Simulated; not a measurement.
Timings for AlH2SeOCl: HF and r²SCAN

AlH2SeOCl has 6 atoms, and is taken here as neutral and with spin multiplicity 1. A run at the r²SCAN-D4/def2-SVP level (92 basis functions) finished in 0.90 s, on 2 threads of an Intel Xeon 6975P-C (Granite Rapids).

Neighbour distances include: Se–Cl 2.26 Å, Al–Se 2.38 Å, Al–Cl 2.26 Å, Al–O 1.64 Å. Single points, run with an electronic-structure code. Each run used 2 threads of an Intel Xeon 6975P-C (Granite Rapids).

Method     Basis                    Energy (hartree)  HOMO–LUMO gap (eV)  Wall time  Notes
r²SCAN-D4  def2-SVP (92 functions)  −3180.01961       2.08                0.90 s     no search from other starts
HF         STO-3G (43 functions)    −3142.22132       –                   0.16 s

No cost ratio is given, since the runs differ in settings.

The r²SCAN-D4/def2-SVP run was launched with:
    dft run input.yaml --threads 2 --pin off --max-ram 4350MiB --events-out events.jsonl --progress --plain --runs-dir runs

Times are wall-clock times, each measured once on a shared host, where other jobs can slow it. The times of the program are those of a development build of December 2026. Unless noted, its times include a search for a lower state from other starts. The results hold for the settings shown, and need not be converged.
